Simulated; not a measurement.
# C6H4Si: results and run times by method

C6H4Si (SMILES C#CC#C[SiH2]C#C) has 11 atoms, and is taken here as neutral and with spin multiplicity 1. A run at the CCSD(T)/def2-SVP level (122 basis functions) finished in 15 s, on 2 threads of an Arm Neoverse V2. Every run below took under a minute.

Neighbour distances: Si–C 1.83 Å, C–C 1.22 to 1.37 Å, Si–H 1.49 Å, C–H 1.07 to 1.08 Å. Single points, run with an electronic-structure code. Each run used 2 threads of an Arm Neoverse V2.
- MP2 (def2-TZVPP, 284 functions; 11 frozen orbitals): 8.1 s; energy −519.40747 hartree, correlation energy −1.01095 hartree
- CCSD(T) (def2-SVP, 122 functions; 11 frozen orbitals): 15 s; energy −518.95100 hartree, correlation energy −0.91728 hartree

No ratio is drawn from the two times, since the runs differ in settings.

Another geometry was used too. Neighbour distances: Si–C 1.85 Å, C–C 1.20 to 1.36 Å, Si–H 1.47 Å, C–H 1.05 Å. Single point, computed with an electronic-structure code. Settings: def2-SVP (122 functions); no search from other starts. r²SCAN-D4 took 2.0 s on 2 threads of an Arm Neoverse V2. Result: energy −519.91379 hartree, HOMO–LUMO gap 4.75 eV.

The CCSD(T)/def2-SVP run was launched with `dft run input.yaml --threads 2 --pin off --max-ram 5220MiB --events-out events.jsonl --progress --plain --runs-dir runs`.

Each time is the wall time of a single run on a host shared with other jobs, which makes it rough. The times of the program are those of a development build of December 2026. Unless noted, its times include a search for a lower state from other starts. The results hold for the settings shown, and need not be converged.
